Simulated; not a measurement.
# The cost of calculations on CH5AlCl2O

CH5AlCl2O has 10 atoms, and is taken here as neutral and with spin multiplicity 1. A geometry optimisation at the PBE0-D4/def2-SVP level (107 basis functions) took 45 s, on 2 threads of an Arm Neoverse V2.

Neighbour distances at the start: Al–Cl 2.10 to 2.20 Å, Al–C 1.92 Å, O–H 0.96 to 0.97 Å, C–H 1.10 Å. No bond of normal length joins CH3AlCl2 and H2O, which come within 2.63 Å. Geometry optimisation, computed with an electronic-structure code. Settings: def2-SVP (107 functions). PBE0-D4 took 45 s on 2 threads of an Arm Neoverse V2. Result: energy −1278.36951 hartree, dipole 3.99 D.

Neighbour distances at the start: Al–Cl 2.13 to 2.14 Å, Al–C 1.97 Å, O–H 0.98 Å, C–H 1.11 Å. No bond of normal length joins CH3AlCl2 and H2O, which come within 2.14 Å. Geometry optimisation, computed with an electronic-structure code. Settings: cc-pVDZ (107 functions). PBE took 26 s on 2 threads of an Arm Neoverse V2. Result: energy −1278.69826 hartree, dipole 5.24 D.

The PBE0-D4/def2-SVP run was launched with `dft run input.yaml --threads 2 --pin off --max-ram 3072MiB --backend cpu --events-out ev --progress --plain --runs-dir out`.

Each time is the wall time of a single run on a shared host, where other jobs can slow it. The program was a development build of December 2026, and later builds may differ in speed. Unless noted, its times include a search for a lower state from other starts. The results hold for the settings shown, and need not be converged.
